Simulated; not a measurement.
# Al6Si at 9 levels of theory: results, times and hardware

Al6Si has 7 atoms, and is taken here with a charge of −1 and with spin multiplicity 2. A run at the CCSD(T)/def2-SVPD level (168 basis functions) finished in 55 s, on 4 threads of an Arm Neoverse V1, building on an earlier run. Every run below took under five minutes.

Neighbour distances: Al–Si 2.47 to 2.64 Å, Al–Al 2.63 to 2.96 Å. Single points, run with an electronic-structure code. Settings: unrestricted; no search from other starts. Each run used 4 threads of an Arm Neoverse V1.

| Method | Basis | Energy (hartree) | Correlation energy (hartree) | Wall time | Notes |
| --- | --- | --- | --- | --- | --- |
| PBE-D4 | def2-TZVPD (301 functions) | −1743.30924 | – | 15 s | started from an earlier run; also forces |
| revPBE-D4 | def2-TZVPD (301 functions) | −1743.89573 | – | 15 s | started from an earlier run |
| r²SCAN-D4 | def2-TZVPD (301 functions) | −1744.04370 | – | 36 s | started from an earlier run |
| HF | STO-3G (63 functions) | −1719.05518 | – | 1.0 s |  |
| PBE0-D4 | def2-TZVPD (301 functions) | −1743.44035 | – | 48 s | started from an earlier run |
| r²SCAN0-D4 | def2-TZVPD (301 functions) | −1744.00075 | – | 2.8 min | started from an earlier run |
| r²SCANh-D4 | def2-TZVPD (301 functions) | −1744.02597 | – | 2.5 min | started from an earlier run |
| MP2 | def2-TZVPD (301 functions) | −1741.04702 | −0.59280 | 30 s | 35 frozen orbitals; started from an earlier run |
| CCSD(T) | def2-SVPD (168 functions) | −1740.45637 | −0.59740 | 55 s | 35 frozen orbitals; started from an earlier run |

No ratio to PBE-D4/def2-TZVPD is drawn for the higher levels, since the runs differ in settings. The highest filled level lies above zero in at least one run, where the extra charge is then held only by the finite basis. ⟨S²⟩ of the unrestricted determinant reaches 2.36, against 0.75 for a pure spin state. The T1 diagnostic reaches 0.083, so coupled cluster is less dependable here than usual.

The CCSD(T)/def2-SVPD run was launched with `dft run in.yaml --threads 4 --pin off --events-out ev --progress --plain --max-ram 4787MiB`.

Each time is the wall time of a single run on a host shared with other jobs, which makes it rough. The times of the program are those of a development build of December 2026. The results hold for the settings shown, and need not be converged.
